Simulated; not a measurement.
How long does CCSD(T) take for GeSiH8O8?

GeSiH8O8 has 18 atoms, and is taken here as neutral and with spin multiplicity 1. A run at the CCSD(T)/def2-TZVPP level needed 55 s, on one NVIDIA H100 GPU and 4 threads of an AMD EPYC 7R13 (Zen 3). Every run below took under a minute.

Neighbour distances: Ge–O 1.77 to 2.01 Å, Si–O 1.63 to 1.72 Å, O–H 0.96 to 1.15 Å. The geometry comes from a search for a transition state. Single points, run with an electronic-structure code. Settings: def2-TZVPP. Hardware for each run: one NVIDIA H100 GPU and 4 threads of an AMD EPYC 7R13 (Zen 3).

Method     Energy (hartree)  Dipole (D)  Wall time  Notes
LDA        −2965.13939       4.57        7.1 s      also forces
PBE-D4     −2972.64460       4.36        5.5 s      also forces
B97M-V     −2973.07494       4.33        7.3 s      also forces
r²SCAN-D4  −2973.41790       4.46        6.8 s      also forces
B3LYP-D4   −2973.81241       4.51        8.3 s      also forces
PBE0-D4    −2972.71529       4.50        6.2 s      also forces
ωB97M-V    −2973.42995       4.52        7.0 s      also forces
PBE-QIDH   −2972.22825       –           8.2 s
MP2        −2970.80151       –           6.7 s
CCSD(T)    −2970.89201       –           55 s

No ratio to PBE-D4 is drawn for the higher levels, because of different settings or a GPU on a shared host.

Times are wall-clock times, each measured once on a host shared with other jobs, which makes it rough. Other jobs may have used the GPU too. The times of the program are those of a development build of December 2026. Unless noted, its times include a search for a lower state from other starts. The results hold for the settings shown, and need not be converged.
